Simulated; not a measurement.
# FeNiGe: results and run times by method

The system is a crystal of composition FeNiGe. A run at the r²SCAN level (6 atoms, 12×12×8 k mesh) took 13 min, on 1 thread of an Arm Neoverse V1.

Cell: 6 atoms, space group P6_3/mmc, edges of 4.080, 4.080 and 5.099 Å, angles of 90°, 90° and 120°, 12.25 Å³ per atom. Single points with forces, stress, bands on a path, DOS, Bader charges, populations and fields on a grid, run with an electronic-structure code. Settings: a 12×12×8 k mesh; spin-polarised. Hardware for each run: 1 thread of an Arm Neoverse V1.
- PBE (plane waves to 420 eV with PAW; started from an earlier run): 3.3 min; no gap, pressure 0.0 GPa, net moment 4.79 μB
- r²SCAN (plane waves to 500 eV with PAW): 13 min; no gap, pressure −1.7 GPa, net moment 5.66 μB

No ratio is drawn from the two times, since the runs differ in settings.

The r²SCAN run was launched with `dft run input.yaml --threads 1 --pin off --max-ram 2560MiB --backend cpu --events-out ev --progress --plain --runs-dir out`.

Each time is the wall time of a single run on a host shared with other jobs, which makes it rough. The times of the program are those of a development build of December 2026. With spin, its times can include a search for a lower state. Some runs may not have reached the lowest state. The results hold for the settings shown, and need not be converged.
